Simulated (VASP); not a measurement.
# Timings for Na3AlO3: PBE, r²SCAN and more

The system is a crystal of composition Na3AlO3. A run at the r²SCAN level (14 atoms, 6×6×4 k mesh) took 5.0 min in VASP, with 8 MPI ranks on an AMD EPYC 9R45 (Zen 5).

Cell: 14 atoms, space group C2/m, edges of 7.035, 7.035 and 5.524 Å, angles of 96.2°, 96.2° and 130.5°, 14.34 Å³ per atom. Single points with forces and stress, computed with VASP 6.6.1. Settings: plane waves to 520 eV with PAW (Al, Na_pv, O); no spin polarisation.
- PBE (6×6×6 mesh; also bands on a path): 6.0 min with 8 MPI ranks on an Intel Xeon Platinum 8488C (Sapphire Rapids); gap 2.51 eV, pressure 0.0 GPa, largest force 0.005 eV/Å
- PBEsol (6×6×6 mesh): 3.3 min with 4 MPI ranks on an AMD EPYC 9R45 (Zen 5); gap 2.46 eV, pressure −1.8 GPa, largest force 0.172 eV/Å
- r²SCAN (6×6×4 mesh): 5.0 min with 8 MPI ranks on an AMD EPYC 9R45 (Zen 5); gap 3.08 eV, pressure −3.2 GPa, largest force 0.383 eV/Å

No ratio to PBE is drawn for r²SCAN, since the runs differ in hardware and settings.

The r²SCAN run was launched with `mpirun -np 8 vasp_std > vasp.out`.

Times are wall-clock times, each measured once on a host shared with other jobs, which makes it rough. Gaps are read on the k mesh, which can miss the band edges. The results hold for the settings shown, and need not be converged.
